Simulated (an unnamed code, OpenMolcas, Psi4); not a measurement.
# C3H2 at 19 levels of theory: results, times and hardware

C3H2 (SMILES [CH]C#C) has 5 atoms, and is taken here as neutral and with spin multiplicity 3, which need not be its ground state.

Neighbour distances: C–C 1.26 Å, C–H 1.05 Å. Single points, computed with the unnamed code. Settings: STO-3G (17 functions); unrestricted. Hardware for each run: 1 thread of an Arm Neoverse V1.

| Method | Energy (hartree) | Correlation energy (hartree) | Wall time | Notes |
| --- | --- | --- | --- | --- |
| BLYP | −113.81854 | – | 1.4 s |  |
| PBE | −113.72685 | – | 1.4 s |  |
| r²SCAN | −113.82596 | – | 3.6 s |  |
| HF | −113.20070 | – | 0.10 s |  |
| B3LYP | −113.87511 | – | 1.4 s |  |
| HSE06 | −113.74022 | – | 2.0 s |  |
| ωB97M-V | −113.85544 | – | 20 s |  |
| B2PLYP | −113.69129 | – | 1.6 s | 3 frozen orbitals |
| MP2 | −113.31054 | −0.10985 | 0.10 s | 3 frozen orbitals |
| RPA@PBE | −113.42978 | −0.27092 | 1.6 s | 3 frozen orbitals |
| CCSD(T) | −113.37037 | −0.16967 | 0.24 s | 3 frozen orbitals |
| CCSDT | −113.37088 | −0.17018 | 1.1 s | 3 frozen orbitals |
| CCSDT(Q) | −113.37158 | −0.17088 | 1.4 s | 3 frozen orbitals |
| CCSDTQ | −113.37193 | −0.17123 | 57 s | 3 frozen orbitals |
| full CI | −113.37194 | – | 84 s | 3 frozen orbitals |

No ratio to PBE is drawn for the higher levels, because of different settings or searches for a lower state. ⟨S²⟩ of the unrestricted determinant reaches 2.47, against 2.00 for a pure spin state. CCSDTQ lies 1.56 millihartree below CCSD(T).

The geometry is the same as above. Single points, computed with Psi4 1.11. Settings: unrestricted.

| Method | Basis | Energy (hartree) | Correlation energy (hartree) | Dipole (D) | Hardware | Notes |
| --- | --- | --- | --- | --- | --- | --- |
| B86bPBE | cc-pVQZ (225 functions) | −115.35351 | – | 0.19 | 1 thread, Intel Xeon Platinum 8488C (Sapphire Rapids) | density fitting |
| ωB97M-V | cc-pVTZ (118 functions) | −115.32389 | – | 0.19 | 1 thread, Intel Xeon 6975P-C (Granite Rapids) |  |
| B2PLYP | cc-pVTZ (118 functions) | −115.27009 | – | – | 1 thread, Intel Xeon Platinum 8488C (Sapphire Rapids) | 3 frozen orbitals; density fitting for correlation |
| MP2 | cc-pCVDZ (64 functions) | −114.98745 | −0.30501 | – | 1 thread, Intel Xeon 6975P-C (Granite Rapids) | 3 frozen orbitals; DKH2; density fitting for correlation |
| MP3 | cc-pVTZ (118 functions) | −115.07324 | −0.40315 | – | 1 thread, Intel Xeon Platinum 8488C (Sapphire Rapids) | 3 frozen orbitals |

No ratio to B86bPBE/cc-pVQZ is drawn for the higher levels, since the runs differ in hardware or settings. ⟨S²⟩ of the unrestricted determinant reaches 2.34, against 2.00 for a pure spin state.

The geometry is the same as above. Single points, run with OpenMolcas 26.06. Each one ran with 1 thread of an Arm Neoverse V1.

| Method | Basis | Energy (hartree) | Dipole (D) | Notes |
| --- | --- | --- | --- | --- |
| PBE | def2-SVP (52 functions) | −115.09778 | 0.18 | unrestricted; also forces |
| HF | def2-SVP (52 functions) | −114.54346 | 0.18 | unrestricted; also forces |
| PBE0 | def2-SVP (52 functions) | −115.10715 | 0.18 | unrestricted; also forces |
| CCSD | 6-31G** (52 functions) | −114.97961 | – | 3 frozen orbitals; restricted open-shell |

⟨S²⟩ of the unrestricted determinant reaches 2.35, against 2.00 for a pure spin state.

The MP3/cc-pVTZ run was launched with `psi4 job.dat job.out -n 1`.

Times are wall-clock times, each measured once on a host shared with other jobs, which makes it rough. The times of the unnamed code are those of a development build of December 2026. Unless noted, its times include a search for a lower state from other starts. Results belong to these settings; their convergence is not shown here.
